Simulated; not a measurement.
# Si3H5 at 2 levels of theory: results, times and hardware

Si3H5 (SMILES [SiH][SiH2][SiH2+]) has 8 atoms, and is taken here with a charge of +1 and with spin multiplicity 3, which need not be its ground state. A run at the r²SCAN-D4/def2-SVP level (79 basis functions) took 2.2 s, on 1 thread of an Intel Xeon 6975P-C (Granite Rapids). Every run below took under ten seconds.

Neighbour distances: Si–Si 2.32 to 2.33 Å, Si–H 1.46 to 1.48 Å. Single points, computed with an electronic-structure code. Settings: unrestricted. Each one ran with 1 thread of an Intel Xeon 6975P-C (Granite Rapids).
- r²SCAN-D4 (def2-SVP, 79 functions; no search from other starts): 2.2 s; energy −870.70940 hartree
- HF (STO-3G, 32 functions): 0.44 s; energy −859.41860 hartree

No cost ratio is given, since the runs differ in settings.

The r²SCAN-D4/def2-SVP run was launched with `dft run input.yaml --threads 1 --pin off --max-ram 2610MiB --events-out events.jsonl --progress --plain --runs-dir runs`.

Each time is the wall time of a single run on a host shared with other jobs, which makes it rough. The program was a development build of December 2026, and later builds may differ in speed. Unless noted, its times include a search for a lower state from other starts. The results hold for the settings shown, and need not be converged.
